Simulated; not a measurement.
# How long does MP2 take for C2H2F3?

C2H2F3 (SMILES FC[C+](F)F) has 7 atoms, and is taken here with a charge of +1 and with spin multiplicity 1. A run at the MP2/def2-QZVPP level (340 basis functions) needed 12 s, on 4 threads of an Intel Xeon Platinum 8259CL (Cascade Lake). Every run below took under a minute.

Neighbour distances: C–F 1.24 to 1.33 Å, C–C 1.47 Å, C–H 1.11 Å. Single points, run with an electronic-structure code. Each one ran with 4 threads of an Intel Xeon Platinum 8259CL (Cascade Lake).

| Method | Basis | Energy (hartree) | Correlation energy (hartree) | Wall time | Notes |
| --- | --- | --- | --- | --- | --- |
| LDA | def2-TZVPP | −374.13004 | – | 1.0 s |  |
| PBE-D4 | def2-TZVPP | −376.36149 | – | 1.4 s |  |
| r²SCAN-D4 | def2-TZVPP | −376.56834 | – | 2.6 s |  |
| B3LYP-D4 | def2-TZVPP | −376.73437 | – | 2.2 s |  |
| PBE0-D4 | def2-SVP (80 functions) | −375.90598 | – | 0.75 s |  |
| ωB97M-V | def2-TZVPP | −376.63184 | – | 5.0 s |  |
| B2PLYP | def2-TZVPP | −376.50494 | – | 3.5 s | 5 frozen orbitals |
| MP2 | def2-QZVPP (340 functions) | −376.17118 | −1.12520 | 12 s | 5 frozen orbitals |
| CCSD(T) | def2-TZVPP | −376.11407 | −1.08484 | 46 s | 5 frozen orbitals |

With matching settings and hardware, ωB97M-V/def2-TZVPP took about 3.6 times as long as PBE-D4/def2-TZVPP, B2PLYP/def2-TZVPP about 2.5 times and CCSD(T)/def2-TZVPP about 33 times. No ratio to PBE-D4/def2-TZVPP is drawn for PBE0-D4/def2-SVP or MP2/def2-QZVPP, since the runs differ in settings.

The MP2/def2-QZVPP run was launched with `dft run input.yaml --threads 4 --pin off --max-ram 10240MiB --backend cpu --events-out ev --progress --plain --runs-dir out`.

Each time is the wall time of a single run on a shared host, where other jobs can slow it. The times of the program are those of a development build of December 2026. Unless noted, its times include a search for a lower state from other starts. Results belong to these settings; their convergence is not shown here.
